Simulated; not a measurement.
# The cost of calculations on In2O2

In2O2 has 4 atoms, and is taken here as neutral and with spin multiplicity 1. A run at the CCSD(T)/def2-TZVPP level (162 basis functions) needed 50 s, on 4 threads of an Arm Neoverse V1, building on an earlier run.

Neighbour distances: In–O 2.23 Å, O–O 1.56 Å. Single points, computed with an electronic-structure code. Settings: no search from other starts. Hardware for each run: 4 threads of an Arm Neoverse V1.

| Method | Basis | Energy (hartree) | Correlation energy (hartree) | HOMO–LUMO gap (eV) | Dipole (D) | Wall time | Notes |
| --- | --- | --- | --- | --- | --- | --- | --- |
| LDA | def2-TZVP (162 functions) | −529.11553 | – | 2.83 | – | 0.80 s | core potential; started from an earlier run |
| PBE-D4 | def2-TZVP (162 functions) | −530.66342 | – | 2.84 | – | 1.3 s | core potential; started from an earlier run |
| r²SCAN-D4 | def2-TZVP (162 functions) | −530.86407 | – | 3.44 | 1.10 | 3.1 s | core potential; started from an earlier run; also forces |
| HF | STO-3G (64 functions) | −11513.39042 | – | 10.37 | – | 0.55 s |  |
| PBE0-D4 | def2-TZVP (162 functions) | −530.63063 | – | 5.15 | – | 2.3 s | core potential; started from an earlier run |
| ωB97M-V | def2-TZVP (162 functions) | −530.65011 | – | 8.72 | – | 6.0 s | core potential; started from an earlier run |
| MP2 | def2-TZVP (162 functions) | −529.22364 | −1.03057 | – | – | 2.2 s | 10 frozen orbitals; core potential; started from an earlier run |
| RPA@PBE | def2-TZVP (162 functions) | −529.58265 | −1.46501 | – | – | 3.9 s | 10 frozen orbitals; core potential; started from an earlier run |
| CCSD(T) | def2-TZVPP (162 functions) | −529.24105 | −1.04798 | – | – | 50 s | 10 frozen orbitals; core potential; started from an earlier run |

No ratio to PBE-D4/def2-TZVP is drawn for the higher levels, because of different settings or a start from an earlier run.

The CCSD(T)/def2-TZVPP run was launched with `dft run in.yaml --threads 4 --pin off --events-out ev --progress --plain --max-ram 4787MiB`.

Each time is the wall time of a single run on a shared host, where other jobs can slow it. The times of the program are those of a development build of December 2026. Results belong to these settings; their convergence is not shown here.
